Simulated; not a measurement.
# The cost of calculations on CH3BFNS

CH3BFNS has 8 atoms, and is taken here as neutral and with spin multiplicity 1. A run at the PBE0-D4/def2-SVP level (89 basis functions) took 5.5 s, on 1 thread of an Arm Neoverse N1. Every run below took under ten seconds.

Neighbour distances include: B–S 1.80 Å, B–F 1.33 Å, C–N 1.27 Å, B–C 1.58 Å. No bond of normal length joins CH2BFNS and H, which come within 1.51 Å. Single point with forces, computed with an electronic-structure code. Settings: def2-SVP (89 functions). PBE0-D4 took 5.5 s on 1 thread of an Arm Neoverse N1. Result: energy −616.85230 hartree, dipole 0.46 D.

Another geometry was used too. Neighbour distances include: B–S 1.81 Å, B–F 1.34 Å, C–N 1.29 Å, B–C 1.58 Å. No bond of normal length joins CH2BFNS and H, which come within 1.45 Å. Single point with forces, run with an electronic-structure code. Settings: def2-SVP (89 functions). PBE-D4 took 2.5 s on 1 thread of an Arm Neoverse V2. Result: energy −616.77544 hartree, dipole 1.53 D.

The PBE0-D4 run was launched with `dft run input.yaml --threads 1 --pin off --max-ram 2560MiB --backend cpu --events-out ev --progress --plain --runs-dir out`.

Each time is the wall time of a single run on a shared host, where other jobs can slow it. The program was a development build of December 2026, and later builds may differ in speed. Unless noted, its times include a search for a lower state from other starts. Results belong to these settings; their convergence is not shown here.
